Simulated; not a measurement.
AlSiNH7O2F: results and run times by method

AlSiNH7O2F has 13 atoms, and is taken here as neutral and with spin multiplicity 1. A geometry optimisation at the B3LYP/6-31G* level (112 basis functions) finished in 68 s, on 4 threads of an Arm Neoverse V1. Every run below took under five minutes.

Neighbour distances at the start include: Al–F 1.65 Å, Al–O 1.71 to 1.76 Å, Si–N 1.75 Å, Si–H 1.50 Å. No bond of normal length joins AlH2O2F and SiNH5, which come within 2.21 Å. Geometry optimisation, computed with an electronic-structure code. Settings: 6-31G* (112 functions). B3LYP took 68 s on 4 threads of an Arm Neoverse V1. Result: energy −841.40814 hartree, dipole 3.39 D.

Neighbour distances at the start include: Al–F 1.69 Å, Al–O 1.72 Å, Si–N 1.76 Å, Si–H 1.51 to 1.52 Å. No bond of normal length joins AlH2O2F and SiNH5, which come within 2.12 Å. Geometry optimisation, run with an electronic-structure code. Settings: def2-SVP (127 functions). revPBE-D4 took 26 s on 4 threads of an Arm Neoverse V2. Result: energy −840.81116 hartree, dipole 2.72 D.

The B3LYP/6-31G* run was launched with:
    dft run input.yaml --threads 4 --pin off --max-ram 5120MiB --backend cpu --events-out ev --progress --plain --runs-dir out

Each time is the wall time of a single run on a shared host, where other jobs can slow it. The times of the program are those of a development build of December 2026. Unless noted, its times include a search for a lower state from other starts. Results belong to these settings; their convergence is not shown here.
